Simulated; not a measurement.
# What LDA and r²SCAN cost for Fe3Si

The system is a crystal of composition Fe3Si. A run at the r²SCAN level (4 atoms, 9×9×5 k mesh) finished in 43 s, on 4 threads of an Arm Neoverse V2.

Cell: 4 atoms, space group P4/mmm, edges of 2.836, 2.836 and 5.507 Å, angles of 90°, 11.07 Å³ per atom. Single points with forces, stress and bands on a path, computed with an electronic-structure code. Settings: all-electron LAPW; a 9×9×5 k mesh; spin-polarised. Hardware for each run: 4 threads of an Arm Neoverse V2.
- LDA: 27 s; no gap, pressure −16.5 GPa, largest force 0.106 eV/Å, net moment 4.72 μB
- PBEsol: 26 s; no gap, pressure −8.9 GPa, largest force 0.086 eV/Å, net moment 4.98 μB
- r²SCAN: 43 s; no gap, pressure 1.2 GPa, largest force 0.259 eV/Å, net moment 6.33 μB

No ratio to LDA is drawn for r²SCAN, because of searches for a lower state.

The r²SCAN run was launched with `dft run input.yaml --threads 4 --pin off --max-ram 12288MiB --backend cpu --events-out ev --progress --plain --runs-dir out`.

Times are wall-clock times, each measured once on a shared host, where other jobs can slow it. The times of the program are those of a development build of December 2026. With spin, its times can include a search for a lower state. Results belong to these settings; their convergence is not shown here.
